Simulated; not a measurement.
# C3H8Si: results and run times by method

C3H8Si (SMILES C1C[SiH2]C1) has 12 atoms, and is taken here as neutral and with spin multiplicity 1. A run at the CCSD(T)/def2-TZVPP level (247 basis functions) finished in 4.5 min, on 2 threads of an Intel Xeon Platinum 8259CL (Cascade Lake). Every run below took under five minutes.

Neighbour distances: Si–C 1.88 Å, C–C 1.55 Å, Si–H 1.49 Å, C–H 1.09 Å. Single points, computed with an electronic-structure code. Each run used 2 threads of an Intel Xeon Platinum 8259CL (Cascade Lake).

| Method | Basis | Energy (hartree) | Correlation energy (hartree) | HOMO–LUMO gap (eV) | Dipole (D) | Wall time | Notes |
| --- | --- | --- | --- | --- | --- | --- | --- |
| LDA | def2-TZVPP (247 functions) | −406.35468 | – | 6.11 | – | 2.0 s |  |
| BLYP-D4 | def2-TZVPP (247 functions) | −408.59390 | – | 6.21 | – | 3.4 s |  |
| B97M-V | def2-TZVPP (247 functions) | −408.58763 | – | 6.73 | – | 14 s |  |
| r²SCAN-D4 | def2-TZVPP (247 functions) | −408.55466 | – | 6.85 | 0.60 | 7.5 s | also forces |
| HF | cc-pVDZ (100 functions) | −407.16979 | – | – | 0.41 | 1.4 s | also forces |
| CAM-B3LYP-D4 | def2-TZVPP (247 functions) | −408.59609 | – | 10.53 | – | 5.5 s |  |
| HSE06-D4 | def2-TZVPP (247 functions) | −408.37889 | – | 7.49 | – | 5.0 s |  |
| PBE0-D4 | def2-TZVPP (247 functions) | −408.39388 | – | 8.26 | – | 4.4 s |  |
| B2PLYP | def2-TZVPP (247 functions) | −408.41658 | – | – | – | 8.5 s | 8 frozen orbitals |
| RPA@PBE | def2-TZVPP (247 functions) | −408.29738 | −1.11757 | – | – | 8.0 s | 8 frozen orbitals |
| CCSD(T) | def2-TZVPP (247 functions) | −407.94340 | −0.72014 | – | – | 4.5 min | 8 frozen orbitals |

With matching settings and hardware, B2PLYP/def2-TZVPP took about 4.2 times as long as LDA/def2-TZVPP, RPA@PBE/def2-TZVPP about 4.0 times and CCSD(T)/def2-TZVPP about 140 times. No ratio to LDA/def2-TZVPP is drawn for r²SCAN-D4/def2-TZVPP, since the runs differ in settings.

The CCSD(T)/def2-TZVPP run was launched with `dft run in.yaml --threads 2 --pin off --events-out ev --progress --plain --max-ram 4352MiB`.

Times are wall-clock times, each measured once on a host shared with other jobs, which makes it rough. The program was a development build of December 2026, and later builds may differ in speed. Unless noted, its times include a search for a lower state from other starts. The results hold for the settings shown, and need not be converged.
